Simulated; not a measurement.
# GaBNH7O at 3 levels of theory: results, times and hardware

GaBNH7O (SMILES B[O][GaH2-][NH3+]) has 11 atoms, and is taken here as neutral and with spin multiplicity 1. A run at the CCSD(T)/def2-SVP level (109 basis functions) finished in 11 s, on 2 threads of an Intel Xeon at 2.7 GHz. Every run below took under a minute.

Neighbour distances include: Ga–O 1.88 Å, Ga–N 2.14 Å, B–O 1.34 Å, Ga–H 1.58 Å. Single points, run with an electronic-structure code. Hardware for each run: 2 threads of an Intel Xeon at 2.7 GHz.

| Method | Basis | Energy (hartree) | Correlation energy (hartree) | Wall time | Notes |
| --- | --- | --- | --- | --- | --- |
| MP2 | def2-TZVPP (239 functions) | −2082.28729 | −0.81444 | 6.3 s | 12 frozen orbitals |
| CCSD(T) | def2-SVP (109 functions) | −2081.76979 | −0.73314 | 11 s | 12 frozen orbitals |

No ratio is drawn from the two times, since the runs differ in settings.

Another geometry was used too. Neighbour distances include: Ga–O 1.75 Å, Ga–N 2.20 Å, B–O 1.32 Å, Ga–H 1.54 Å. Single point, run with an electronic-structure code. Settings: def2-SVP (109 functions); no search from other starts. r²SCAN-D4 took 1.6 s on 2 threads of an Intel Xeon at 2.7 GHz. Result: energy −2083.49354 hartree.

The CCSD(T)/def2-SVP run was launched with `dft run input.yaml --threads 2 --pin off --max-ram 4350MiB --events-out events.jsonl --progress --plain --runs-dir runs`.

Times are wall-clock times, each measured once on a host shared with other jobs, which makes it rough. The program was a development build of December 2026, and later builds may differ in speed. Unless noted, its times include a search for a lower state from other starts. The results hold for the settings shown, and need not be converged.
